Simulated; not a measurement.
What PBE and r²SCAN cost for Co3NiSi4

The system is a crystal of composition Co3NiSi4. A run at the r²SCAN level (8 atoms, 12×12×12 k mesh) took 4.6 min, on 4 threads of an Intel Xeon at 2.7 GHz. Every run below took under five minutes.

Cell: 8 atoms, space group R3, edges of 4.447 Å, angles of 89.8°, 10.99 Å³ per atom. Single points with forces and stress, computed with an electronic-structure code. Settings: no spin polarisation.

Method  Basis        k mesh    Gap (eV)  Pressure (GPa)  Largest force (eV/Å)  Wall time  Hardware                          Notes
LDA     PAW, 420 eV  12×12×12  none      −12.2           0.091                 2.7 min    4 threads, Intel Xeon at 2.7 GHz  also bands on a path, DOS, Bader charges, populations and fields on a grid
PBE     PAW, 420 eV  6×6×6     none      0.0             0.005                 4.0 s      4 threads, Arm Neoverse V2
r²SCAN  PAW, 500 eV  12×12×12  none      −7.3            0.035                 4.6 min    4 threads, Intel Xeon at 2.7 GHz  also bands on a path, DOS, Bader charges, populations and fields on a grid

No ratio to PBE is drawn for r²SCAN, since the runs differ in hardware and settings.

The r²SCAN run was launched with:
    dft run input.yaml --threads 4 --pin off --max-ram 8192MiB --backend cpu --events-out ev --progress --plain --runs-dir out

Times are wall-clock times, each measured once on a shared host, where other jobs can slow it. The times of the program are those of a development build of December 2026. Results belong to these settings; their convergence is not shown here.
